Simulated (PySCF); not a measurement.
# C7H9NSi: results and run times by method

C7H9NSi (SMILES c1cc([SiH]2CC2)ccn1) has 18 atoms, and is taken here as neutral and with spin multiplicity 1. An NMR calculation at the PBE0/pcSseg-1 level (205 basis functions) needed 31 s in PySCF, on 1 thread of an Arm Neoverse V1. Every run below took under a minute.

Neighbour distances include: Si–C 1.86 to 1.87 Å, C–N 1.33 Å, C–C 1.39 to 1.54 Å, Si–H 1.48 Å. NMR calculations, run with PySCF 2.14.0 (with in-house routines). Settings: pcSseg-1 (205 functions); density fitting. Each run used 1 thread of an Arm Neoverse V1.

| Method | Mean C shielding (ppm) | Mean H shielding (ppm) | HOMO–LUMO gap (eV) | Wall time | Notes |
| --- | --- | --- | --- | --- | --- |
| PBE | 78.2 | 26.92 | 3.64 | 47 s |  |
| PBE0 | 80.8 | 26.79 | 5.39 | 31 s | continuum solvent, methanol |

No cost ratio is given, since the runs differ in settings.

Each time is the wall time of a single run on a shared host, where other jobs can slow it. Results belong to these settings; their convergence is not shown here.
